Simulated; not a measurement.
How long does PBE0 take for Nb7?

Nb7 has 7 atoms, and is taken here with a charge of −1 and with spin multiplicity 5, which need not be its ground state. A run at the PBE0-D4/def2-TZVPD level (280 basis functions) needed 96 s, on 4 threads of an Intel Xeon 6975P-C (Granite Rapids), building on an earlier run.

Neighbour distances: Nb–Nb 2.49 to 4.05 Å. Single points, run with an electronic-structure code. Settings: def2-TZVPD (280 functions); unrestricted; no search from other starts; core potential; started from an earlier run. Each one ran with 4 threads of an Intel Xeon 6975P-C (Granite Rapids).

Method   Energy (hartree)  Wall time
PBE-D4   −399.09463        12 s
PBE0-D4  −398.71662        96 s

No ratio is drawn from the two times, because of a start from an earlier run. The highest filled level lies above zero in at least one run, where the extra charge is then held only by the finite basis.

The PBE0-D4 run was launched with:
    dft run in.yaml --threads 4 --pin off --events-out ev --progress --plain --max-ram 4787MiB

Times are wall-clock times, each measured once on a shared host, where other jobs can slow it. The times of the program are those of a development build of December 2026. Results belong to these settings; their convergence is not shown here.
